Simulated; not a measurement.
Timings for C2H4Si2: HF and r²SCAN

C2H4Si2 (SMILES C#C.[SiH]#[SiH]) has 8 atoms, and is taken here as neutral and with spin multiplicity 1. A run at the r²SCAN-D4/def2-SVP level (84 basis functions) took 2.3 s, on 2 threads of an Intel Xeon at 2.5 GHz (Skylake/Cascade Lake). Every run below took under ten seconds.

Neighbour distances: Si–Si 2.26 Å, C–C 1.19 Å, Si–H 1.51 Å, C–H 1.05 Å. No bond of normal length joins C2H2 and Si2H2, which come within 3.28 Å. Single points, run with an electronic-structure code. Hardware for each run: 2 threads of an Intel Xeon at 2.5 GHz (Skylake/Cascade Lake).

Method     Basis                    Energy (hartree)  Wall time  Notes
r²SCAN-D4  def2-SVP (84 functions)  −657.03604        2.3 s      no search from other starts
HF         STO-3G (32 functions)    −648.05967        0.33 s

No ratio is drawn from the two times, since the runs differ in settings.

The r²SCAN-D4/def2-SVP run was launched with:
    dft run input.yaml --threads 2 --pin off --max-ram 4350MiB --events-out events.jsonl --progress --plain --runs-dir runs

Each time is the wall time of a single run on a shared host, where other jobs can slow it. The times of the program are those of a development build of December 2026. Unless noted, its times include a search for a lower state from other starts. The results hold for the settings shown, and need not be converged.
